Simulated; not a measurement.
# How long does HSE06 take for Sr7Ti8CO24?

The system is a supercell of composition Sr7Ti8CO24 with a charge of +2 per cell. A run at the HSE06 level (40 atoms, 1×1×1 k mesh) finished in 29 s, on one NVIDIA H100 GPU and 2 threads of an AMD EPYC 7R13 (Zen 3).

Cell: 40 atoms, edges of 7.783 Å, angles of 90°, 11.79 Å³ per atom. Single points with forces, populations and analysis of states, run with an electronic-structure code. Settings: no spin polarisation.
- PBE (plane waves to 420 eV with PAW; 1×1×1 shifted mesh; symmetry off): 23 s on 2 threads of an AMD EPYC 7R13 (Zen 3); gap 2.19 eV, largest force 0.170 eV/Å
- r²SCAN (plane waves to 500 eV with PAW; 1×1×1 shifted mesh; symmetry off): 40 s on 2 threads of an AMD EPYC 7R13 (Zen 3); gap 2.50 eV, largest force 0.423 eV/Å
- HSE06 (plane waves to 420 eV with PAW; 1×1×1 mesh): 29 s on one NVIDIA H100 GPU and 2 threads of an AMD EPYC 7R13 (Zen 3); gap 3.41 eV, largest force 2.438 eV/Å

No ratio to PBE is drawn for r²SCAN or HSE06, since the runs differ in hardware or settings.

The HSE06 run was launched with `dft run in.yaml --threads 2 --pin off --max-ram 30400MiB --runs-dir r --events-out ev --progress --plain --backend cuda --devices 0, --max-vram 18GiB`.

Each time is the wall time of a single run on a shared host, where other jobs can slow it. Other jobs may have used the GPU too. The times of the program are those of a development build of December 2026. Gaps lie between the cell's highest filled and lowest empty level on the k mesh. The 1×1×1 mesh is coarse, and a denser one would cost more. The results hold for the settings shown, and need not be converged.
